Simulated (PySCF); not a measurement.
# The cost of calculations on C4H8F2OS

C4H8F2OS (SMILES CC(F)S(=O)C(C)F) has 16 atoms, and is taken here as neutral and with spin multiplicity 1. A TDDFT calculation at the X3LYP/def2-SVPD level (240 basis functions) needed 35 s in PySCF, on 1 thread of an Arm Neoverse V1.

Neighbour distances include: S–O 1.46 Å, C–S 1.89 Å, C–F 1.37 Å, C–C 1.51 Å. TDDFT calculation with polarisability, run with PySCF 2.14.0 (with in-house routines). Settings: def2-SVPD (240 functions); density fitting. X3LYP (1 singlet) took 35 s on 1 thread of an Arm Neoverse V1. Result: lowest singlet excitation 5.48 eV, HOMO–LUMO gap 6.74 eV.

The geometry is the same as above. NMR calculation, computed with PySCF 2.14.0 (with in-house routines). Settings: pcseg-1 (156 functions); density fitting; continuum solvent, benzene. PBE took 16 s on 1 thread of an Arm Neoverse V1. Result: mean C shielding 127.4 ppm, mean H shielding 29.07 ppm, HOMO–LUMO gap 4.90 eV.

Each time is the wall time of a single run on a shared host, where other jobs can slow it. Results belong to these settings; their convergence is not shown here.
